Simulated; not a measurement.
# How long does r²SCAN take for GaAlSiH5OF?

GaAlSiH5OF has 10 atoms, and is taken here as neutral and with spin multiplicity 1. A run at the r²SCAN-D4/def2-SVP level (121 basis functions) took 2.7 s, on 2 threads of an Intel Xeon Platinum 8375C (Ice Lake).

Neighbour distances include: Ga–F 2.13 Å, Ga–O 2.19 Å, Al–Si 2.48 Å, Si–F 1.93 Å. Single points, run with an electronic-structure code. Hardware for each run: 2 threads of an Intel Xeon Platinum 8375C (Ice Lake).

| Method | Basis | Energy (hartree) | HOMO–LUMO gap (eV) | Wall time | Notes |
| --- | --- | --- | --- | --- | --- |
| r²SCAN-D4 | def2-SVP (121 functions) | −2634.25228 | 4.07 | 2.7 s | no search from other starts |
| HF | STO-3G (51 functions) | −2600.30658 | – | 3.9 s |  |

No ratio is drawn from the two times, since the runs differ in settings.

The r²SCAN-D4/def2-SVP run was launched with `dft run input.yaml --threads 2 --pin off --max-ram 4350MiB --events-out events.jsonl --progress --plain --runs-dir runs`.

Times are wall-clock times, each measured once on a host shared with other jobs, which makes it rough. The times of the program are those of a development build of December 2026. Unless noted, its times include a search for a lower state from other starts. Results belong to these settings; their convergence is not shown here.
